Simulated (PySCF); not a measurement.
The cost of calculations on C3H3EuO6

C3H3EuO6 has 13 atoms, and is taken here with a charge of −1 and with spin multiplicity 1. A run at the B3LYP level (172 basis functions) took 24 s in PySCF, on 4 threads of an AMD EPYC (Zen 3), building on an earlier run.

Neighbour distances: Eu–O 2.58 Å, Eu–C 2.90 Å, C–O 1.25 Å, C–H 1.13 Å. Single points with forces, computed with PySCF 2.14.0. Settings: Eu lcecp-0-SVP with ECP53, O def2-SVP, C def2-SVP, H def2-SVP (172 functions); density fitting; 7 f electrons in the core, outside the multiplicity; started from an earlier run. Each one ran with 4 threads of an AMD EPYC (Zen 3).

Method  Energy (hartree)  HOMO–LUMO gap (eV)  Wall time
PBE     −596.16752        5.29                26 s
B3LYP   −596.76061        7.04                24 s

No ratio is drawn from the two times, because of a start from an earlier run.

The B3LYP run was launched with:
    OMP_NUM_THREADS=4 python run.py

Each time is the wall time of a single run on a host shared with other jobs, which makes it rough. Results belong to these settings; their convergence is not shown here.
